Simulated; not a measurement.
BSi2H6OCl at 2 levels of theory: results, times and hardware

BSi2H6OCl (SMILES BO[SiH2][SiH2]Cl) has 11 atoms, and is taken here as neutral and with spin multiplicity 1. A run at the r²SCAN-D4/def2-SVP level (112 basis functions) needed 2.2 s, on 2 threads of an Intel Xeon Platinum 8488C (Sapphire Rapids). Every run below took under ten seconds.

Neighbour distances include: Si–Cl 2.03 Å, Si–Si 2.31 Å, Si–O 1.62 Å, B–O 1.31 Å. Single points, run with an electronic-structure code. Each run used 2 threads of an Intel Xeon Platinum 8488C (Sapphire Rapids).

Method     Basis                     Energy (hartree)  HOMO–LUMO gap (eV)  Wall time  Notes
r²SCAN-D4  def2-SVP (112 functions)  −1142.41533       5.19                2.2 s      no search from other starts
HF         STO-3G (43 functions)     −1127.63057       –                   0.20 s

No ratio is drawn from the two times, since the runs differ in settings.

The r²SCAN-D4/def2-SVP run was launched with:
    dft run input.yaml --threads 2 --pin off --max-ram 4350MiB --events-out events.jsonl --progress --plain --runs-dir runs

Times are wall-clock times, each measured once on a shared host, where other jobs can slow it. The times of the program are those of a development build of December 2026. Unless noted, its times include a search for a lower state from other starts. The results hold for the settings shown, and need not be converged.
